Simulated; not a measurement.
# C4H6BNS: results and run times by method

C4H6BNS (SMILES Bc1cc(N)cs1) has 13 atoms, and is taken here as neutral and with spin multiplicity 1. A run at the CCSD(T)/def2-SVP level (132 basis functions) finished in 19 s, on 2 threads of an Intel Xeon Platinum 8375C (Ice Lake). Every run below took under a minute.

Neighbour distances include: C–S 1.72 to 1.75 Å, C–N 1.39 Å, C–C 1.39 to 1.42 Å, B–C 1.52 Å. Single points, run with an electronic-structure code. Each one ran with 2 threads of an Intel Xeon Platinum 8375C (Ice Lake).

| Method | Basis | Energy (hartree) | Correlation energy (hartree) | Wall time | Notes |
| --- | --- | --- | --- | --- | --- |
| MP2 | def2-TZVPP (312 functions) | −632.82203 | −1.12136 | 11 s | 11 frozen orbitals |
| CCSD(T) | def2-SVP (132 functions) | −632.29462 | −0.99628 | 19 s | 11 frozen orbitals |

No ratio is drawn from the two times, since the runs differ in settings.

Another geometry was used too. Neighbour distances include: C–S 1.71 to 1.75 Å, C–N 1.38 Å, C–C 1.37 to 1.41 Å, B–C 1.52 Å. Single point, computed with an electronic-structure code. Settings: def2-SVP (132 functions); no search from other starts. r²SCAN-D4 took 2.2 s on 2 threads of an Intel Xeon Platinum 8375C (Ice Lake). Result: energy −633.34651 hartree, HOMO–LUMO gap 2.72 eV.

The CCSD(T)/def2-SVP run was launched with `dft run input.yaml --threads 2 --pin off --max-ram 5220MiB --events-out events.jsonl --progress --plain --runs-dir runs`.

Times are wall-clock times, each measured once on a host shared with other jobs, which makes it rough. The program was a development build of December 2026, and later builds may differ in speed. Unless noted, its times include a search for a lower state from other starts. The results hold for the settings shown, and need not be converged.
